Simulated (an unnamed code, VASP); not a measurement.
Timings for NbIr: PBE, HSE06 and more

The system is a crystal of composition NbIr. A run at the HSE06 level (2 atoms, 6×6×4 k mesh) needed 13 s in the unnamed code, on one NVIDIA H100 GPU and 2 threads of an AMD EPYC 7R13 (Zen 3).

Cell: 2 atoms, space group P4/mmm, edges of 2.850, 2.850 and 3.861 Å, angles of 90°, 15.68 Å³ per atom. Single points with forces and stress, run with the unnamed code. Settings: no spin polarisation.

Method  Basis        k mesh  Gap (eV)  Pressure (GPa)  Wall time  Hardware                                            Notes
PBE     PAW, 420 eV  5×5×4   none      7.2             0.66 s     2 threads, Arm Neoverse V1                          also fields on a grid
r²SCAN  PAW, 500 eV  9×9×7   none      2.6             4.5 s      2 threads, Arm Neoverse V2                          also bands on a path
HSE06   PAW, 420 eV  6×6×4   none      −0.2            13 s       1 × NVIDIA H100 + 2 threads, AMD EPYC 7R13 (Zen 3)
PBE0    PAW, 420 eV  6×6×4   none      0.1             19 s       2 threads, Arm Neoverse V2

No ratio to PBE is drawn for r²SCAN, HSE06 or PBE0, since the runs differ in hardware and settings.

The starting cell is the same as above. Relaxations of cell and atoms, run with VASP 6.6.1. Settings: plane waves to 600 eV with PAW (Ir, Nb_sv); no spin polarisation.

Method  k mesh  Relaxed volume (Å³/atom)  Gap (eV)  Notes
PBE     7×7×5   16.08                     none
PBE0    5×5×4   15.68                     none      PRECFOCK = Fast

Starting cell: 2 atoms, space group P4/mmm, edges of 2.848, 2.848 and 3.863 Å, angles of 90°, 15.67 Å³ per atom. Relaxations of cell and atoms, run with the unnamed code. Settings: a 14×14×12 k mesh; no spin polarisation.

Method  Basis        Relaxed volume (Å³/atom)  Gap (eV)  Wall time  Hardware                                        Notes
PBEsol  PAW, 420 eV  15.56                     none      11 s       2 threads, Intel Xeon 6975P-C (Granite Rapids)  also fields on a grid
r²SCAN  PAW, 500 eV  15.84                     none      1.8 min    1 thread, Arm Neoverse V1

No ratio is drawn from the two times, since the runs differ in hardware and settings.

The r²SCAN (relaxation) run was launched with:
    dft run input.yaml --threads 1 --pin off --max-ram 2560MiB --backend cpu --events-out ev --progress --plain --runs-dir out

Times are wall-clock times, each measured once on a shared host, where other jobs can slow it. Other jobs may have used the GPU too. The times of the unnamed code are those of a development build of December 2026. The results hold for the settings shown, and need not be converged.
